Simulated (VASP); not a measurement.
# PuSb: results and run times by method

The system is a crystal of composition PuSb. A run at the r²SCAN level (2 atoms, 10×10×10 k mesh) needed 12 min in VASP, with 1 MPI rank on an Intel Xeon Platinum 8488C (Sapphire Rapids).

Cell: 2 atoms, space group Fm-3m, edges of 4.411 Å, angles of 60°, 30.33 Å³ per atom. Single points with populations, computed with VASP 6.6.1. Settings: a 10×10×10 k mesh; spin-polarised. Each run used 1 MPI rank on an Intel Xeon Platinum 8488C (Sapphire Rapids).

| Method | Basis | Gap (eV) | Pressure (GPa) | Net moment (μB) | Wall time |
| --- | --- | --- | --- | --- | --- |
| PBE | PAW (Pu, Sb), 500 eV | none | 0.6 | 5.01 | 72 s |
| PBEsol | PAW (Pu, Sb), 500 eV | none | −2.9 | 5.01 | 70 s |
| r²SCAN | PAW (Pu, Sb), 800 eV | none | 1.8 | 5.01 | 12 min |

No ratio to PBE is drawn for r²SCAN, since the runs differ in settings. The time of r²SCAN includes a first step with PBE, which took 3.5 min.

Each step of the r²SCAN run was launched with `mpirun -np 1 vasp_std > vasp.out`.

Each time is the wall time of a single run on a host shared with other jobs, which makes it rough. Some runs may not have reached the lowest state. Results belong to these settings; their convergence is not shown here.
